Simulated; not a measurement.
# How long does RPA@PBE take for Zn7Se6I2?

Zn7Se6I2 has 15 atoms, and is taken here as neutral and with spin multiplicity 1. A run at the RPA@PBE/def2-SVP level (461 basis functions) took 28 s, on one NVIDIA H100 GPU and 2 threads of an AMD EPYC 7R13 (Zen 3), building on an earlier run. Every run below took under a minute.

Neighbour distances: Zn–I 2.62 to 2.68 Å, Zn–Se 2.25 to 2.66 Å, Zn–Zn 2.86 to 3.03 Å. Single points, computed with an electronic-structure code. Settings: no search from other starts. Each run used one NVIDIA H100 GPU and 2 threads of an AMD EPYC 7R13 (Zen 3).

| Method | Basis | Energy (hartree) | Correlation energy (hartree) | HOMO–LUMO gap (eV) | Dipole (D) | Wall time | Notes |
| --- | --- | --- | --- | --- | --- | --- | --- |
| PBE-D4 | def2-SVP (461 functions) | −27453.63170 | – | 2.51 | 2.38 | 27 s | density fitting; core potential; started from an earlier run; also forces |
| r²SCAN-D4 | def2-SVP (461 functions) | −27457.84501 | – | 2.92 | – | 23 s | density fitting; core potential; started from an earlier run |
| HF | STO-3G (288 functions) | −40243.91306 | – | 4.25 | – | 43 s |  |
| PBE0-D4 | def2-SVP (461 functions) | −27454.34693 | – | 4.24 | – | 24 s | density fitting; core potential; started from an earlier run |
| MP2 | def2-SVP (461 functions) | −27437.97955 | −3.74823 | – | – | 27 s | 125 frozen orbitals; core potential; started from an earlier run |
| RPA@PBE | def2-SVP (461 functions) | −27438.91266 | −4.93773 | – | – | 28 s | 125 frozen orbitals; core potential; started from an earlier run |

No ratio to PBE-D4/def2-SVP is drawn for the higher levels, since the runs differ in settings. A busy host probably lengthened several of these runs.

The RPA@PBE/def2-SVP run was launched with `dft run in.yaml --threads 2 --pin off --events-out ev --progress --plain --max-ram 32768MiB --backend cuda --devices 0, --max-vram 18GiB`.

Times are wall-clock times, each measured once on a shared host, where other jobs can slow it. Other jobs may have used the GPU too. The program was a development build of December 2026, and later builds may differ in speed. The results hold for the settings shown, and need not be converged.
